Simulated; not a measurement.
# What HF and r²SCAN cost for C5H8Ge

C5H8Ge (SMILES C#CC(=C)[CH2][GeH3]) has 14 atoms, and is taken here as neutral and with spin multiplicity 1. A run at the r²SCAN-D4/def2-SVP level (142 basis functions) took 2.2 s, on 4 threads of an Arm Neoverse V1.

Neighbour distances: Ge–C 1.98 Å, C–C 1.20 to 1.50 Å, Ge–H 1.49 to 1.50 Å, C–H 1.05 to 1.09 Å. Single points, computed with an electronic-structure code. Each run used 4 threads of an Arm Neoverse V1.
- r²SCAN-D4 (def2-SVP, 142 functions; no search from other starts): 2.2 s; energy −2271.71173 hartree
- HF (STO-3G, 51 functions): 0.24 s; energy −2243.33048 hartree

No ratio is drawn from the two times, since the runs differ in settings.

The r²SCAN-D4/def2-SVP run was launched with `dft run input.yaml --threads 4 --pin off --max-ram 7830MiB --events-out events.jsonl --progress --plain --runs-dir runs`.

Times are wall-clock times, each measured once on a shared host, where other jobs can slow it. The program was a development build of December 2026, and later builds may differ in speed. Unless noted, its times include a search for a lower state from other starts. Results belong to these settings; their convergence is not shown here.
